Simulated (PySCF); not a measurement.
C2H3F2Ga at 5 levels of theory: results, times and hardware

C2H3F2Ga (SMILES FC=[CH][GaH][F]) has 8 atoms, and is taken here as neutral and with spin multiplicity 1. An NMR calculation at the B3LYP/pcSseg-2 level (249 basis functions) needed 38 s in PySCF, on 1 thread of an Arm Neoverse V1.

Neighbour distances include: Ga–F 1.76 Å, Ga–C 1.93 Å, C–F 1.33 Å, C–C 1.33 Å. NMR calculations, computed with PySCF 2.14.0 (with in-house routines). Settings: pcSseg-2 (249 functions); density fitting. Each one ran with 1 thread of an Arm Neoverse V1.

Method   Mean C shielding (ppm)  Mean H shielding (ppm)  HOMO–LUMO gap (eV)  Wall time
LDA      28.2                    24.17                   4.39                31 s
PBE      33.5                    24.78                   4.46                39 s
B3LYP    31.6                    25.12                   5.99                38 s
PBE0     37.5                    24.99                   6.49                27 s
ωB97X-D  36.8                    25.14                   10.01               36 s

At the same numerical settings on the same kind of machine, B3LYP took about as long as PBE. No ratio to PBE is drawn for PBE0 or ωB97X-D, because of possibly different loads on the hosts.

Times are wall-clock times, each measured once on a host shared with other jobs, which makes it rough. Results belong to these settings; their convergence is not shown here.
